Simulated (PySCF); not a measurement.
# How long does PBE0 take for C11H14SSi?

C11H14SSi (SMILES C[Si](C)(C)c1cccc2ccsc12) has 27 atoms, and is taken here as neutral and with spin multiplicity 1. A run at the PBE0/6-31G* level (218 basis functions) finished in 28 s in PySCF, on 1 thread of an Arm Neoverse V2.

Neighbour distances: C–S 1.73 to 1.74 Å, Si–C 1.90 to 1.91 Å, C–C 1.35 to 1.43 Å, C–H 1.07 to 1.09 Å. Single point, computed with PySCF 2.14.0 (with in-house routines). Settings: 6-31G* (218 functions); density fitting. PBE0 took 28 s on 1 thread of an Arm Neoverse V2. Result: energy −1114.51256 hartree, HOMO–LUMO gap 5.60 eV, dipole 0.43 D.

The geometry is the same as above. NMR calculation, run with PySCF 2.14.0 (with in-house routines). Settings: 6-31G* (218 functions); density fitting. KT3 took 82 s on 1 thread of an Arm Neoverse V2. Result: mean C shielding 110.1 ppm, mean H shielding 29.77 ppm, HOMO–LUMO gap 3.88 eV.

Times are wall-clock times, each measured once on a host shared with other jobs, which makes it rough. Results belong to these settings; their convergence is not shown here.
